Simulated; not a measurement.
# GeSiHSBr at 2 levels of theory: results, times and hardware

GeSiHSBr (SMILES Br[Si]1=[GeH][S]1) has 5 atoms, and is taken here as neutral and with spin multiplicity 1. A run at the r²SCAN-D4/def2-SVP level (105 basis functions) finished in 7.5 s, on 1 thread of an AMD EPYC (Zen 3). Every run below took under ten seconds.

Neighbour distances include: Si–Br 2.25 Å, Ge–S 2.38 Å, Ge–Si 2.53 Å, Si–S 2.12 Å. Single points, run with an electronic-structure code. Each run used 1 thread of an AMD EPYC (Zen 3).

| Method | Basis | Energy (hartree) | HOMO–LUMO gap (eV) | Wall time | Notes |
| --- | --- | --- | --- | --- | --- |
| r²SCAN-D4 | def2-SVP (105 functions) | −5338.63032 | 2.05 | 7.5 s | no search from other starts |
| HF | STO-3G (55 functions) | −5275.75978 | – | 2.5 s |  |

No cost ratio is given, since the runs differ in settings.

The r²SCAN-D4/def2-SVP run was launched with `dft run input.yaml --threads 1 --pin off --max-ram 2610MiB --events-out events.jsonl --progress --plain --runs-dir runs`.

Each time is the wall time of a single run on a host shared with other jobs, which makes it rough. The program was a development build of December 2026, and later builds may differ in speed. Unless noted, its times include a search for a lower state from other starts. Results belong to these settings; their convergence is not shown here.
